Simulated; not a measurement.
# CH4BFO2S: results and run times by method

CH4BFO2S has 10 atoms, and is taken here with a charge of +1 and with spin multiplicity 2. A run at the B2GP-PLYP/def2-SVP level (108 basis functions) took 3.0 s, on 4 threads of an Arm Neoverse V1.

Neighbour distances include: B–S 1.97 Å, C–O 1.31 Å, B–F 1.37 Å, B–C 1.59 Å. Single point, computed with an electronic-structure code. Settings: def2-SVP (108 functions); unrestricted; density fitting. B2GP-PLYP (10 frozen orbitals) took 3.0 s on 4 threads of an Arm Neoverse V1. Result: energy −712.65583 hartree.

Another geometry was used too. Neighbour distances include: B–S 1.97 Å, C–O 1.30 to 1.34 Å, B–F 1.41 Å, B–C 1.60 Å. The geometry need not be a minimum. Single point with forces, computed with an electronic-structure code. Settings: cc-pVDZ (108 functions); unrestricted. wPBEh took 11 s on 4 threads of an Arm Neoverse V1. Result: energy −713.15290 hartree.

The B2GP-PLYP/def2-SVP run was launched with `dft run in.yaml --threads 4 --pin off --events-out ev --progress --plain --max-ram 10444MiB`.

Times are wall-clock times, each measured once on a host shared with other jobs, which makes it rough. The times of the program are those of a development build of December 2026. Unless noted, its times include a search for a lower state from other starts. The results hold for the settings shown, and need not be converged.
